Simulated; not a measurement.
# Timings for GaHCl: r²SCAN0 and PBE0

GaHCl has 3 atoms, and is taken here as neutral and with spin multiplicity 2. A run at the PBE0-D4/def2-TZVP level (91 basis functions) finished in 7.5 s, on 1 thread of an Arm Neoverse N1.

Neighbour distances: Ga–Cl 2.17 Å. No bond of normal length joins GaCl and H, which come within 2.41 Å. Single point with forces, computed with an electronic-structure code. Settings: def2-TZVP (91 functions); unrestricted. PBE0-D4 took 7.5 s on 1 thread of an Arm Neoverse N1. Result: energy −2385.23788 hartree, dipole 1.64 D.

Another geometry was used too. Neighbour distances: Ga–Cl 2.16 Å. No bond of normal length joins GaCl and H, which come within 1.95 Å. Single point with forces, computed with an electronic-structure code. Settings: def2-TZVP (91 functions); unrestricted. r²SCAN0-D4 took 8.3 s on 1 thread of an Arm Neoverse V1. Result: energy −2385.58631 hartree, dipole 2.27 D.

The PBE0-D4 run was launched with `dft run input.yaml --threads 1 --pin off --max-ram 2560MiB --backend cpu --events-out ev --progress --plain --runs-dir out`.

Each time is the wall time of a single run on a host shared with other jobs, which makes it rough. The program was a development build of December 2026, and later builds may differ in speed. Unless noted, its times include a search for a lower state from other starts. Results belong to these settings; their convergence is not shown here.
